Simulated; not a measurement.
# Zr4Al3: results and run times by method

The system is a crystal of composition Zr4Al3. A relaxation of cell and atoms at the r²SCAN level (7 atoms, 9×9×8 k mesh) took 3.0 min, on 1 thread of an Arm Neoverse V1. Every run below took under five minutes.

Starting cell: 7 atoms, space group P6/mmm, edges of 5.438, 5.438 and 5.398 Å, angles of 90°, 90° and 120°, 19.75 Å³ per atom. Relaxations of cell and atoms, computed with an electronic-structure code. Settings: no spin polarisation. Each run used 1 thread of an Arm Neoverse V1.
- PBE-D3(BJ) (plane waves to 420 eV with PAW; 12×12×8 mesh): 2.6 min; relaxed volume 19.08 Å³/atom, no gap
- r²SCAN (plane waves to 500 eV with PAW; 9×9×8 mesh): 3.0 min; relaxed volume 19.72 Å³/atom, no gap

No ratio is drawn from the two times, since the runs differ in settings.

The r²SCAN run was launched with `dft run input.yaml --threads 1 --pin off --max-ram 2560MiB --backend cpu --events-out ev --progress --plain --runs-dir out`.

Times are wall-clock times, each measured once on a host shared with other jobs, which makes it rough. The program was a development build of December 2026, and later builds may differ in speed. Results belong to these settings; their convergence is not shown here.
